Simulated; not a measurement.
# How long does CCSD(T) take for CH7F3OSi3?

CH7F3OSi3 (SMILES O[SiH2][SiH]([SiH3])C(F)(F)F) has 15 atoms, and is taken here as neutral and with spin multiplicity 1. A run at the CCSD(T)/def2-SVP level (159 basis functions) took 2.2 min, on 2 threads of an Arm Neoverse V1.

Neighbour distances include: Si–Si 2.35 Å, Si–O 1.69 Å, Si–C 1.95 Å, C–F 1.36 Å. Single points, computed with an electronic-structure code. Each one ran with 2 threads of an Arm Neoverse V1.

| Method | Basis | Energy (hartree) | Correlation energy (hartree) | Wall time | Notes |
| --- | --- | --- | --- | --- | --- |
| MP2 | def2-TZVPP (379 functions) | −1283.68907 | −1.51308 | 30 s | 20 frozen orbitals |
| CCSD(T) | def2-SVP (159 functions) | −1282.60793 | −1.26187 | 2.2 min | 20 frozen orbitals |

No cost ratio is given, since the runs differ in settings.

Another geometry was used too. Neighbour distances include: Si–Si 2.31 to 2.34 Å, Si–O 1.63 Å, Si–C 1.95 Å, C–F 1.35 to 1.36 Å. Single point, run with an electronic-structure code. Settings: def2-SVP (159 functions); no search from other starts. r²SCAN-D4 took 6.3 s on 2 threads of an Arm Neoverse V1. Result: energy −1284.71820 hartree, HOMO–LUMO gap 5.80 eV.

The CCSD(T)/def2-SVP run was launched with `dft run input.yaml --threads 2 --pin off --max-ram 5220MiB --events-out events.jsonl --progress --plain --runs-dir runs`.

Times are wall-clock times, each measured once on a host shared with other jobs, which makes it rough. The times of the program are those of a development build of December 2026. Unless noted, its times include a search for a lower state from other starts. The results hold for the settings shown, and need not be converged.
